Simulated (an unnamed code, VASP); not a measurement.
# MgInI5 at 2 levels of theory: results, times and hardware

The system is a crystal of composition MgInI5. A relaxation of cell and atoms at the r²SCAN+rVV10 level (7 atoms, 6×6×6 k mesh) needed 3.5 min in the unnamed code, on 4 threads of an Arm Neoverse V2.

Starting cell: 7 atoms, space group Immm, edges of 8.016 Å, angles of 141°, 109.3° and 83.9°, 42.34 Å³ per atom. Relaxation of cell and atoms, computed with the unnamed code. Settings: plane waves to 500 eV with PAW; a 6×6×6 k mesh; no spin polarisation. r²SCAN+rVV10 took 3.5 min on 4 threads of an Arm Neoverse V2. Result: relaxed volume 42.83 Å³/atom, gap 0.74 eV.

The cell is the same as at the start above. Single point with forces and stress, run with VASP 6.6.1. Settings: plane waves to 600 eV with PAW (I, In_d, Mg); a 4×4×4 k mesh; no spin polarisation; PBEsol with 1 MPI rank on an Intel Xeon (Emerald Rapids). Result: gap 0.27 eV, pressure 0.0 GPa, largest force 0.013 eV/Å.

The r²SCAN+rVV10 run was launched with `dft run input.yaml --threads 4 --pin off --max-ram 4608MiB --backend cpu --events-out ev --progress --plain --runs-dir out`.

Each time is the wall time of a single run on a host shared with other jobs, which makes it rough. The times of the unnamed code are those of a development build of December 2026. Gaps are read on the k mesh, which can miss the band edges. Results belong to these settings; their convergence is not shown here.
